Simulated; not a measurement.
# Timings for W2Au: PBEsol and r²SCAN

The system is a crystal of composition W2Au. A relaxation of cell and atoms at the r²SCAN level (3 atoms, 12×12×12 k mesh) needed 63 s, on 1 thread of an Arm Neoverse V1. Every run below took under five minutes.

Starting cell: 3 atoms, space group Fm-3m, edges of 4.320 Å, angles of 60°, 19.00 Å³ per atom. Relaxation of cell and atoms, run with an electronic-structure code. Settings: plane waves to 500 eV with PAW; a 12×12×12 k mesh; no spin polarisation. r²SCAN took 63 s on 1 thread of an Arm Neoverse V1. Result: relaxed volume 19.01 Å³/atom, no gap.

Starting cell: 3 atoms, space group Fm-3m, edges of 4.297 Å, angles of 60°, 18.70 Å³ per atom. Relaxation of cell and atoms, computed with an electronic-structure code. Settings: plane waves to 420 eV with PAW; a 12×12×12 k mesh; no spin polarisation. PBEsol took 24 s on 1 thread of an Arm Neoverse V1. Result: relaxed volume 18.72 Å³/atom, no gap.

The r²SCAN run was launched with `dft run input.yaml --threads 1 --pin off --max-ram 2560MiB --backend cpu --events-out ev --progress --plain --runs-dir out`.

Times are wall-clock times, each measured once on a shared host, where other jobs can slow it. The times of the program are those of a development build of December 2026. Results belong to these settings; their convergence is not shown here.
